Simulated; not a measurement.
# What PBE and PBE0 cost for WCl5

WCl5 has 6 atoms, and is taken here with a charge of −1 and with spin multiplicity 1. A run at the PBE0-D4/def2-TZVPD level (273 basis functions) took 24 s, on 4 threads of an Arm Neoverse V2. Every run below took under a minute.

Neighbour distances: W–Cl 2.26 to 2.34 Å. Single points, run with an electronic-structure code. Settings: def2-TZVPD (273 functions); no search from other starts; core potential. Hardware for each run: 4 threads of an Arm Neoverse V2.

| Method | Energy (hartree) | HOMO–LUMO gap (eV) | Wall time | Notes |
| --- | --- | --- | --- | --- |
| PBE-D4 | −2367.60007 | – | 11 s | started from an earlier run |
| BHLYP-D4 | −2368.35931 | 4.07 | 25 s | started from an earlier run |
| PBE0-D4 | −2367.72487 | 1.65 | 24 s |  |

No ratio to PBE-D4 is drawn for BHLYP-D4 or PBE0-D4, because of different settings or a start from an earlier run. The highest filled level lies above zero in at least one run, where the extra charge is then held only by the finite basis.

The PBE0-D4 run was launched with `dft run in.yaml --threads 4 --pin off --events-out ev --progress --plain --max-ram 4787MiB`.

Each time is the wall time of a single run on a host shared with other jobs, which makes it rough. The program was a development build of December 2026, and later builds may differ in speed. The results hold for the settings shown, and need not be converged.
